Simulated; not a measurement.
# How long does CCSD(T) take for CH2AlSi?

CH2AlSi has 5 atoms, and is taken here with a charge of −1 and with spin multiplicity 1. A run at the CCSD(T)/def2-TZVPPD level (167 basis functions) took 14 s, on 2 threads of an Arm Neoverse V1.

Neighbour distances: Si–C 1.66 Å, Al–C 1.85 Å, Al–H 1.62 Å. Single points, run with an electronic-structure code. Settings: def2-TZVPPD (167 functions). Hardware for each run: 2 threads of an Arm Neoverse V1.
- PBE-D4: 1.6 s; energy −570.88399 hartree
- r²SCAN-D4: 3.5 s; energy −571.13773 hartree
- B3LYP-D4: 2.5 s; energy −571.27268 hartree
- PBE0-D4: 2.1 s; energy −570.92866 hartree, HOMO–LUMO gap 3.85 eV
- ωB97M-V: 8.0 s; energy −571.16224 hartree
- CCSD(T) (11 frozen orbitals): 14 s; energy −570.24829 hartree, correlation energy −0.40612 hartree

At the same numerical settings on the same kind of machine, r²SCAN-D4 took about 2.1 times as long as PBE-D4, ωB97M-V about 4.9 times and CCSD(T) about 8.5 times.

The CCSD(T) run was launched with `dft run in.yaml --threads 2 --pin off --events-out ev --progress --plain --max-ram 4352MiB`.

Times are wall-clock times, each measured once on a shared host, where other jobs can slow it. The program was a development build of December 2026, and later builds may differ in speed. Unless noted, its times include a search for a lower state from other starts. The results hold for the settings shown, and need not be converged.
